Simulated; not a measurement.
# What HF and r²SCAN cost for GePNH5

GePNH5 (SMILES [NH2+]=[Ge-][PH3]) has 8 atoms, and is taken here as neutral and with spin multiplicity 2. A run at the r²SCAN-D4/def2-SVP level (89 basis functions) took 1.5 s, on 2 threads of an Intel Xeon 6975P-C (Granite Rapids). Every run below took under ten seconds.

Neighbour distances: Ge–P 2.41 Å, Ge–N 1.84 Å, P–H 1.38 to 1.43 Å, N–H 1.01 Å. Single points, run with an electronic-structure code. Settings: unrestricted. Hardware for each run: 2 threads of an Intel Xeon 6975P-C (Granite Rapids).
- r²SCAN-D4 (def2-SVP, 89 functions; no search from other starts): 1.5 s; energy −2475.59096 hartree
- HF (STO-3G, 37 functions): 0.18 s; energy −2445.21788 hartree

No cost ratio is given, since the runs differ in settings.

The r²SCAN-D4/def2-SVP run was launched with `dft run input.yaml --threads 2 --pin off --max-ram 4350MiB --events-out events.jsonl --progress --plain --runs-dir runs`.

Times are wall-clock times, each measured once on a shared host, where other jobs can slow it. The times of the program are those of a development build of December 2026. Unless noted, its times include a search for a lower state from other starts. Results belong to these settings; their convergence is not shown here.
